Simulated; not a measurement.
# What HF and r²SCAN cost for CHSi2Sn

CHSi2Sn (SMILES [Si]1[CH]2[Si]=[Sn]12) has 5 atoms, and is taken here as neutral and with spin multiplicity 2. A run at the r²SCAN-D4/def2-SVP level (81 basis functions) finished in 4.8 s, on 1 thread of an Intel Xeon 6975P-C (Granite Rapids). Every run below took under ten seconds.

Neighbour distances: Sn–Si 2.60 Å, Sn–C 2.60 Å, Si–C 1.84 Å, C–H 1.09 Å. Single points, computed with an electronic-structure code. Settings: unrestricted. Hardware for each run: 1 thread of an Intel Xeon 6975P-C (Granite Rapids).

| Method | Basis | Energy (hartree) | Wall time | Notes |
| --- | --- | --- | --- | --- |
| r²SCAN-D4 | def2-SVP (81 functions) | −831.70576 | 4.8 s | no search from other starts; core potential |
| HF | STO-3G (51 functions) | −6572.34002 | 7.8 s |  |

No ratio is drawn from the two times, since the runs differ in settings. ⟨S²⟩ of the unrestricted determinant reaches 1.28, against 0.75 for a pure spin state.

The r²SCAN-D4/def2-SVP run was launched with `dft run input.yaml --threads 1 --pin off --max-ram 2610MiB --events-out events.jsonl --progress --plain --runs-dir runs`.

Each time is the wall time of a single run on a shared host, where other jobs can slow it. The program was a development build of December 2026, and later builds may differ in speed. Unless noted, its times include a search for a lower state from other starts. Results belong to these settings; their convergence is not shown here.
